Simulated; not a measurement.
# How long does CCSD(T) take for C5H6Cl2O?

C5H6Cl2O (SMILES C=C(O)C(Cl)=C(C)Cl) has 14 atoms, and is taken here as neutral and with spin multiplicity 1. A run at the CCSD(T)/def2-SVP level (150 basis functions) finished in 91 s, on 2 threads of an Arm Neoverse V1.

Neighbour distances include: C–Cl 1.76 Å, C–O 1.36 Å, C–C 1.34 to 1.50 Å, O–H 0.97 Å. Single points, computed with an electronic-structure code. Each one ran with 2 threads of an Arm Neoverse V1.
- MP2 (def2-TZVPP, 354 functions; 16 frozen orbitals): 33 s; energy −1188.20166 hartree, correlation energy −1.43226 hartree
- CCSD(T) (def2-SVP, 150 functions; 16 frozen orbitals): 91 s; energy −1187.37956 hartree, correlation energy −1.23318 hartree

No cost ratio is given, since the runs differ in settings.

Another geometry was used too. Neighbour distances include: C–Cl 1.73 Å, C–O 1.36 Å, C–C 1.33 to 1.49 Å, O–H 0.97 Å. Single point, computed with an electronic-structure code. Settings: def2-SVP (150 functions); no search from other starts. r²SCAN-D4 took 4.8 s on 2 threads of an Arm Neoverse V1. Result: energy −1189.02797 hartree, HOMO–LUMO gap 3.92 eV.

The CCSD(T)/def2-SVP run was launched with `dft run input.yaml --threads 2 --pin off --max-ram 5220MiB --events-out events.jsonl --progress --plain --runs-dir runs`.

Each time is the wall time of a single run on a host shared with other jobs, which makes it rough. The times of the program are those of a development build of December 2026. Unless noted, its times include a search for a lower state from other starts. Results belong to these settings; their convergence is not shown here.
